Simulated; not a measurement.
# BSiOClF at 4 levels of theory: results, times and hardware

BSiOClF (SMILES [O-]B=[Si](F)Cl) has 5 atoms, and is taken here with a charge of −1 and with spin multiplicity 1. A run at the CCSD(T)/def2-SVPD level (117 basis functions) took 4.8 s, on 2 threads of an Intel Xeon 6975P-C (Granite Rapids).

Neighbour distances: Si–Cl 2.27 Å, Si–F 1.72 Å, B–Si 2.10 Å, B–O 1.22 Å. Single points, computed with an electronic-structure code. Each one ran with 2 threads of an Intel Xeon 6975P-C (Granite Rapids).

| Method | Basis | Energy (hartree) | Correlation energy (hartree) | HOMO–LUMO gap (eV) | Wall time | Notes |
| --- | --- | --- | --- | --- | --- | --- |
| PBE0 | def2-TZVPD (206 functions) | −949.44521 | – | 4.87 | 3.3 s | also forces |
| MP2 | def2-TZVPPD (216 functions) | −948.59614 | −0.88022 | – | 2.8 s | 13 frozen orbitals |
| CCSD(T) | def2-SVPD (117 functions) | −947.98823 | −0.75708 | – | 4.8 s | 13 frozen orbitals |

No ratio to PBE0/def2-TZVPD is drawn for MP2/def2-TZVPPD or CCSD(T)/def2-SVPD, since the runs differ in settings.

Another geometry was used too. Neighbour distances: Si–Cl 2.28 Å, Si–F 1.70 Å, B–Si 1.92 Å, B–O 1.21 Å. Single point, computed with an electronic-structure code. Settings: def2-SVPD (117 functions); no search from other starts. r²SCAN-D4 took 0.90 s on 2 threads of an Intel Xeon 6975P-C (Granite Rapids). Result: energy −949.29114 hartree, HOMO–LUMO gap 2.95 eV.

The CCSD(T)/def2-SVPD run was launched with `dft run input.yaml --threads 2 --pin off --max-ram 4350MiB --events-out events.jsonl --progress --plain --runs-dir runs`.

Times are wall-clock times, each measured once on a shared host, where other jobs can slow it. The times of the program are those of a development build of December 2026. Unless noted, its times include a search for a lower state from other starts. The results hold for the settings shown, and need not be converged.
